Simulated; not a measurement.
GePO: results and run times by method

GePO has 3 atoms, and is taken here with a charge of +1 and with spin multiplicity 1. A run at the CCSDT(Q)/cc-pVTZ level (107 basis functions) needed 24 s, on one NVIDIA H100 GPU and 2 threads of an AMD EPYC 7R13 (Zen 3). Every run below took under five minutes.

Neighbour distances: Ge–O 1.78 Å, P–O 1.60 Å. Single points, run with an electronic-structure code. Settings: cc-pVTZ (107 functions).

Method    Energy (hartree)  Correlation energy (hartree)  Wall time  Hardware                                            Notes
PBE       −2492.80799       –                             23 s       1 thread, AMD EPYC 7R13 (Zen 3)                     unrestricted
r²SCAN    −2493.27311       –                             45 s       1 thread, AMD EPYC 7R13 (Zen 3)                     unrestricted; also forces
HF        −2490.77781       –                             17 s       1 thread, AMD EPYC 7R13 (Zen 3)                     unrestricted
B3LYP     −2493.41339       –                             14 s       1 thread, AMD EPYC 7R13 (Zen 3)                     unrestricted
ωB97M-V   −2493.18997       –                             72 s       1 thread, AMD EPYC 7R13 (Zen 3)                     unrestricted; also forces
ωB97X-V   −2493.05540       –                             40 s       1 thread, AMD EPYC 7R13 (Zen 3)                     unrestricted
B2PLYP    −2492.77096       –                             19 s       1 thread, AMD EPYC 7R13 (Zen 3)                     20 frozen orbitals; unrestricted
RPA@PBE   −2491.41402       −0.70195                      26 s       1 thread, AMD EPYC 7R13 (Zen 3)                     20 frozen orbitals; unrestricted
BCCD(T)   −2491.20460       −0.47914                      27 s       1 thread, AMD EPYC 7R13 (Zen 3)                     20 frozen orbitals
CCSDT(Q)  −2491.21484       −0.48938                      24 s       1 × NVIDIA H100 + 2 threads, AMD EPYC 7R13 (Zen 3)  20 frozen orbitals

No ratio to PBE is drawn for the higher levels, because of different hardware or settings or searches for a lower state. ⟨S²⟩ of the unrestricted determinant reaches 1.04, against 0.00 for a pure spin state. The T1 diagnostic reaches 0.068, so coupled cluster is less dependable here than usual.

The CCSDT(Q) run was launched with:
    dft run in.yaml --threads 2 --pin off --events-out ev --progress --plain --max-ram 24576MiB --backend cuda --devices 0, --max-vram 18GiB

Each time is the wall time of a single run on a host shared with other jobs, which makes it rough. Other jobs may have used the GPU too. The program was a development build of December 2026, and later builds may differ in speed. Unless noted, its times include a search for a lower state from other starts. The results hold for the settings shown, and need not be converged.
